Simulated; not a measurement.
# The cost of calculations on Ge2H

Ge2H has 3 atoms, and is taken here with a charge of −1 and with spin multiplicity 5, which need not be its ground state. A run at the CCSD(T)/def2-TZVPPD level (125 basis functions) finished in 24 s, on 4 threads of an AMD EPYC 7R43 (Zen 3), building on an earlier run.

Neighbour distances: Ge–Ge 2.72 Å, Ge–H 1.63 Å. Single points, computed with an electronic-structure code. Settings: unrestricted; no search from other starts; started from an earlier run. Each one ran with 4 threads of an AMD EPYC 7R43 (Zen 3).

| Method | Basis | Energy (hartree) | Correlation energy (hartree) | Wall time | Notes |
| --- | --- | --- | --- | --- | --- |
| LDA | def2-TZVPD (117 functions) | −4148.21855 | – | 0.95 s |  |
| PBE-D4 | def2-TZVPD (117 functions) | −4153.92714 | – | 1.9 s |  |
| r²SCAN-D4 | def2-TZVPD (117 functions) | −4154.53550 | – | 4.4 s |  |
| B3LYP-D4 | def2-TZVPD (117 functions) | −4154.65044 | – | 4.0 s |  |
| r²SCAN0-D4 | def2-TZVPD (117 functions) | −4154.49985 | – | 5.5 s |  |
| ωB97X-V | def2-TZVPD (117 functions) | −4154.14814 | – | 8.5 s |  |
| MP2 | def2-TZVPD (117 functions) | −4151.71496 | −0.42766 | 2.6 s | 18 frozen orbitals |
| RPA@PBE | def2-TZVPD (117 functions) | −4151.92658 | −0.68358 | 3.2 s | 18 frozen orbitals |
| CCSD(T) | def2-TZVPPD (125 functions) | −4151.74856 | −0.46114 | 24 s | 18 frozen orbitals |

No ratio to PBE-D4/def2-TZVPD is drawn for the higher levels, because of different settings or a start from an earlier run. The highest filled level lies above zero in at least one run, where the extra charge is then held only by the finite basis.

The CCSD(T)/def2-TZVPPD run was launched with `dft run in.yaml --threads 4 --pin off --events-out ev --progress --plain --max-ram 3916MiB`.

Times are wall-clock times, each measured once on a host shared with other jobs, which makes it rough. The times of the program are those of a development build of December 2026. The results hold for the settings shown, and need not be converged.
